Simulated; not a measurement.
# The cost of calculations on Mo24CS48

The system is a supercell of composition Mo24CS48 with a charge of −1 per cell. A run at the HSE06 level (73 atoms, 1×1×1 shifted k mesh) needed 94 s, on one NVIDIA H100 GPU and 4 threads of an AMD EPYC 7R13 (Zen 3), building on an earlier run. Every run below took under five minutes.

Cell: 73 atoms, edges of 10.816, 10.816 and 12.083 Å, angles of 90°, 90° and 120°, 16.77 Å³ per atom. Single points with forces, computed with an electronic-structure code. Settings: spin-polarised; total moment held. Each run used one NVIDIA H100 GPU and 4 threads of an AMD EPYC 7R13 (Zen 3).

| Method | Basis | k mesh | Gap (eV) | Largest force (eV/Å) | Net moment (μB) | Wall time | Notes |
| --- | --- | --- | --- | --- | --- | --- | --- |
| PBE | PAW (an earlier set), 420 eV | 2×2×2 shifted | 0.05 | 0.183 | 1.00 | 30 s | started from an earlier run; also populations, field gradients and analysis of states |
| r²SCAN | PAW (an earlier set), 500 eV | 1×1×1 shifted | 0.30 | 0.249 | 1.00 | 21 s |  |
| HSE06 | PAW (an earlier set), 420 eV | 1×1×1 shifted | – | 0.576 | – | 94 s | started from an earlier run; also populations, field gradients and analysis of states |

No ratio to PBE is drawn for r²SCAN or HSE06, since the runs differ in settings. At one k point in this cell, the results of HSE06 may be off.

Times are wall-clock times, each measured once on a host shared with other jobs, which makes it rough. Other jobs may have used the GPU too. The program was a development build of December 2026, and later builds may differ in speed. With spin, its times can include a search for a lower state. Gaps lie between the cell's highest filled and lowest empty level on the k mesh. The results hold for the settings shown, and need not be converged.
